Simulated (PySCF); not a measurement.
# How long does PBE0 take for C6H14N?

C6H14N (SMILES CC(C)[N-]C(C)C) has 21 atoms, and is taken here with a charge of −1 and with spin multiplicity 1. An NMR calculation at the PBE0/pcSseg-1 level (189 basis functions) took 25 s in PySCF, on 1 thread of an Intel Xeon Platinum 8488C (Sapphire Rapids). Every run below took under a minute.

Neighbour distances: C–N 1.41 Å, C–C 1.53 to 1.55 Å, C–H 1.10 to 1.13 Å. NMR calculation, run with PySCF 2.14.0 (with in-house routines). Settings: pcSseg-1 (189 functions); density fitting. PBE0 took 25 s on 1 thread of an Intel Xeon Platinum 8488C (Sapphire Rapids). Result: mean C shielding 148.2 ppm, mean H shielding 30.13 ppm, HOMO–LUMO gap 4.51 eV.

The geometry is the same as above. Single point, run with PySCF 2.14.0 (with in-house routines). Settings: ma-def2-SVP (196 functions); density fitting; continuum solvent, acetonitrile. ωB97X-D3(BJ) took 15 s on 1 thread of an Intel Xeon Platinum 8488C (Sapphire Rapids). Result: energy −291.84245 hartree, HOMO–LUMO gap 7.99 eV.

Times are wall-clock times, each measured once on a host shared with other jobs, which makes it rough. The results hold for the settings shown, and need not be converged.
